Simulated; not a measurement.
# How long does r²SCAN take for SnO2?

The system is a periodic cell of composition SnO2. A run at the r²SCAN level (24 atoms, 3×6×2 k mesh) took 86 s, on 1 thread of an Intel Xeon Platinum 8488C (Sapphire Rapids). Every run below took under five minutes.

Cell: 24 atoms, space group Pnma, edges of 9.335, 3.225 and 11.354 Å, angles of 90°, 14.24 Å³ per atom. Single points with forces, stress, populations and field gradients, run with an electronic-structure code. Settings: a 3×6×2 k mesh; no spin polarisation. Hardware for each run: 1 thread of an Intel Xeon Platinum 8488C (Sapphire Rapids).
- LDA (plane waves to 420 eV with PAW; also fields on a grid): 46 s; gap 1.10 eV, pressure −9.3 GPa, largest force 0.571 eV/Å
- PBE (plane waves to 420 eV with PAW): 41 s; gap 1.24 eV, pressure −0.4 GPa, largest force 0.144 eV/Å
- r²SCAN (plane waves to 500 eV with PAW; also fields on a grid): 86 s; gap 1.76 eV, pressure −7.0 GPa, largest force 0.535 eV/Å

No ratio to PBE is drawn for r²SCAN, since the runs differ in settings.

The r²SCAN run was launched with `dft run input.yaml --threads 1 --pin off --max-ram 3072MiB --backend cpu --events-out ev --progress --plain --runs-dir out`.

Times are wall-clock times, each measured once on a shared host, where other jobs can slow it. The program was a development build of December 2026, and later builds may differ in speed. Gaps are read on the k mesh, which can miss the band edges. Results belong to these settings; their convergence is not shown here.
